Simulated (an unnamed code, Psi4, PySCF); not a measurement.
# C2H2F4 at 15 levels of theory: results, times and hardware

C2H2F4 (SMILES FC(F)C(F)F) has 8 atoms, and is taken here as neutral and with spin multiplicity 1. A run at the CCSD(T)/def2-TZVPP level (214 basis functions) took 2.3 min in the unnamed code, on 4 threads of an Arm Neoverse V2.

Neighbour distances: C–F 1.34 to 1.35 Å, C–C 1.52 Å, C–H 1.10 Å. Single points, computed with the unnamed code. Each run used 4 threads of an Arm Neoverse V2.

| Method | Basis | Energy (hartree) | Correlation energy (hartree) | HOMO–LUMO gap (eV) | Dipole (D) | Wall time | Notes |
| --- | --- | --- | --- | --- | --- | --- | --- |
| LDA | def2-TZVPP (214 functions) | −473.76027 | – | 8.38 | – | 0.80 s |  |
| BLYP-D4 | def2-TZVPP (214 functions) | −476.93931 | – | 8.46 | – | 1.3 s |  |
| B97M-V | def2-TZVPP (214 functions) | −476.84517 | – | 9.36 | – | 6.5 s |  |
| r²SCAN-D4 | def2-TZVPP (214 functions) | −476.78534 | – | 9.43 | 2.22 | 3.3 s | also forces |
| CAM-B3LYP-D4 | def2-TZVPP (214 functions) | −476.87001 | – | 13.64 | – | 2.0 s |  |
| HSE06-D4 | def2-TZVPP (214 functions) | −476.50542 | – | 10.47 | – | 2.1 s |  |
| PBE0-D4 | def2-TZVPP (214 functions) | −476.52551 | – | 11.26 | – | 1.9 s |  |
| B2PLYP | def2-TZVPP (214 functions) | −476.71300 | – | – | – | 3.4 s | 6 frozen orbitals |
| MP2 | def2-QZVPP (402 functions) | −476.31196 | −1.43244 | – | – | 14 s | 6 frozen orbitals |
| RPA@PBE | def2-TZVPP (214 functions) | −476.77154 | −1.98870 | – | – | 3.5 s | 6 frozen orbitals |
| CCSD(T) | def2-TZVPP (214 functions) | −476.22929 | −1.37029 | – | – | 2.3 min | 6 frozen orbitals |

With matching settings and hardware, B2PLYP/def2-TZVPP took about 2.6 times as long as BLYP-D4/def2-TZVPP, RPA@PBE/def2-TZVPP about 2.7 times and CCSD(T)/def2-TZVPP about 110 times. No ratio to BLYP-D4/def2-TZVPP is drawn for r²SCAN-D4/def2-TZVPP or MP2/def2-QZVPP, since the runs differ in settings.

Neighbour distances: C–F 1.34 to 1.35 Å, C–C 1.52 Å, C–H 1.10 Å. NMR calculations, run with PySCF 2.14.0 (with in-house routines). Settings: density fitting. Each one ran with 1 thread of an Arm Neoverse V1.

| Method | Basis | Mean C shielding (ppm) | Mean H shielding (ppm) | HOMO–LUMO gap (eV) | Notes |
| --- | --- | --- | --- | --- | --- |
| PBE | pcSseg-2 (244 functions) | 57.8 | 25.32 | 8.01 |  |
| PBE0 | def2-TZVP (198 functions) | 72.1 | 25.89 | 11.22 | also field gradients |

Another geometry was used too. Neighbour distances: C–F 1.35 Å, C–C 1.52 Å, C–H 1.09 Å. Single points, run with Psi4 1.11. Settings: density fitting. Hardware for each run: 2 threads of an Intel Xeon 6975P-C (Granite Rapids).

| Method | Basis | Energy (hartree) | Correlation energy (hartree) | HOMO–LUMO gap (eV) | Notes |
| --- | --- | --- | --- | --- | --- |
| PBE-D4 | def2-TZVPP (214 functions) | −476.52515 | – | 8.50 |  |
| r²SCAN-D4 | def2-TZVPP (214 functions) | −476.78759 | – | 9.37 |  |
| B3LYP-D4 | def2-TZVPP (214 functions) | −476.99967 | – | 10.81 |  |
| MP2 | def2-QZVPP (402 functions) | −476.31355 | −1.43182 | – | 6 frozen orbitals; density fitting for correlation |
| CCSD(T) | def2-TZVPP (214 functions) | −476.23220 | −1.37093 | – | 6 frozen orbitals; density fitting for correlation |

No ratio to PBE-D4/def2-TZVPP is drawn for the higher levels, since the runs differ in settings.

The CCSD(T)/def2-TZVPP (unnamed code) run was launched with `dft run in.yaml --threads 4 --pin off --events-out ev --progress --plain --max-ram 10444MiB`.

Times are wall-clock times, each measured once on a shared host, where other jobs can slow it. The unnamed code was a development build of December 2026, and later builds may differ in speed. Unless noted, its times include a search for a lower state from other starts. The results hold for the settings shown, and need not be converged.
